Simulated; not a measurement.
# Timings for BeGa31P32: PBEsol and HSE06

The system is a supercell of composition BeGa31P32 with a charge of +1 per cell. A run at the HSE06 level (64 atoms, 1×1×1 shifted k mesh) took 42 s, on one NVIDIA GB200 GPU and 8 threads of an Arm Neoverse V2.

Cell: 64 atoms, edges of 10.877 Å, angles of 90°, 20.11 Å³ per atom. Single point with forces, populations and analysis of states, run with an electronic-structure code. Settings: plane waves to 420 eV with PAW; a 1×1×1 shifted k mesh; spin-polarised; symmetry off. HSE06 took 42 s on one NVIDIA GB200 GPU and 8 threads of an Arm Neoverse V2. Result: largest force 0.068 eV/Å.

At one k point in this cell, the results of HSE06 may be off.

Starting cell: 64 atoms, edges of 10.877 Å, angles of 90°, 20.11 Å³ per atom. Its atoms' positions may differ from those above. Relaxation of the atoms, run with an electronic-structure code. Further output: populations. Settings: plane waves to 420 eV with PAW; a 1×1×1 shifted k mesh; spin-polarised; symmetry off. PBEsol took 4.3 s on one NVIDIA GB200 GPU and 8 threads of an Arm Neoverse V2. Result: gap 0.05 eV, net moment 1.74 μB.

The HSE06 run was launched with `dft run in.yaml --threads 8 --pin off --max-ram 118750MiB --runs-dir r --events-out ev --progress --plain --backend cuda --devices 0, --max-vram 170GiB`.

Times are wall-clock times, each measured once on a host shared with other jobs, which makes it rough. Other jobs may have used the GPU too. The times of the program are those of a development build of December 2026. With spin, its times can include a search for a lower state. Gaps lie between the cell's highest filled and lowest empty level on the k mesh. The results hold for the settings shown, and need not be converged.
